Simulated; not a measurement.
Timings for Mg4S4: PBE, RPA@PBE and more

Mg4S4 has 8 atoms, and is taken here with a charge of −1 and with spin multiplicity 2. A run at the RPA@PBE/def2-SVPD level (192 basis functions) needed 12 s, on 4 threads of an Arm Neoverse V2, building on an earlier run. Every run below took under a minute.

Neighbour distances: S–S 2.18 Å, Mg–S 2.32 to 2.91 Å, Mg–Mg 2.88 to 3.15 Å. Single points, run with an electronic-structure code. Settings: unrestricted; no search from other starts; started from an earlier run. Hardware for each run: 4 threads of an Arm Neoverse V2.

Method     Basis                       Energy (hartree)  Correlation energy (hartree)  Wall time  Notes
PBE-D4     def2-TZVPD (324 functions)  −2392.33889       –                             15 s       also forces
r²SCAN-D4  def2-TZVPD (324 functions)  −2393.29284       –                             36 s
HF         def2-TZVPD (324 functions)  −2388.94564       –                             21 s
BHLYP-D4   def2-TZVPD (324 functions)  −2393.49056       –                             34 s
PBE0-D4    def2-TZVPD (324 functions)  −2392.53177       –                             25 s
MP2        def2-SVPD (192 functions)   −2388.83577       −0.69291                      8.0 s      24 frozen orbitals
RPA@PBE    def2-SVPD (192 functions)   −2389.25700       −1.20345                      12 s       24 frozen orbitals

No ratio to PBE-D4/def2-TZVPD is drawn for the higher levels, since the runs differ in settings. ⟨S²⟩ of the unrestricted determinant reaches 1.43, against 0.75 for a pure spin state.

The RPA@PBE/def2-SVPD run was launched with:
    dft run in.yaml --threads 4 --pin off --events-out ev --progress --plain --max-ram 4787MiB

Times are wall-clock times, each measured once on a shared host, where other jobs can slow it. The program was a development build of December 2026, and later builds may differ in speed. The results hold for the settings shown, and need not be converged.
